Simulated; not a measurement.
# RbBa2TaBi2 at 2 levels of theory: results, times and hardware

The system is a crystal of composition RbBa2TaBi2. A run at the r²SCAN level (6 atoms, 10×10×10 k mesh) took 1.7 min, on 1 thread of an Intel Xeon 6975P-C (Granite Rapids).

Starting cell: 6 atoms, space group Immm, edges of 8.926 Å, angles of 149.1°, 149.1° and 44.2°, 31.10 Å³ per atom. Relaxation of cell and atoms, run with an electronic-structure code. Settings: plane waves to 420 eV with PAW; a 5×5×5 k mesh; no spin polarisation. PBE took 59 s on 1 thread of an Intel Xeon 6975P-C (Granite Rapids). Result: relaxed volume 36.96 Å³/atom, no gap.

Another cell: 6 atoms, space group Immm, edges of 9.359 Å, angles of 152.2°, 144.3° and 45.9°, 37.13 Å³ per atom. Single point with forces and stress, run with an electronic-structure code. Settings: plane waves to 500 eV with PAW; a 10×10×10 k mesh; no spin polarisation. r²SCAN took 1.7 min on 1 thread of an Intel Xeon 6975P-C (Granite Rapids). Result: no gap, pressure −0.4 GPa, largest force 0.031 eV/Å.

The r²SCAN run was launched with `dft run input.yaml --threads 1 --pin off --max-ram 2560MiB --backend cpu --events-out ev --progress --plain --runs-dir out`.

Times are wall-clock times, each measured once on a shared host, where other jobs can slow it. The times of the program are those of a development build of December 2026. The results hold for the settings shown, and need not be converged.
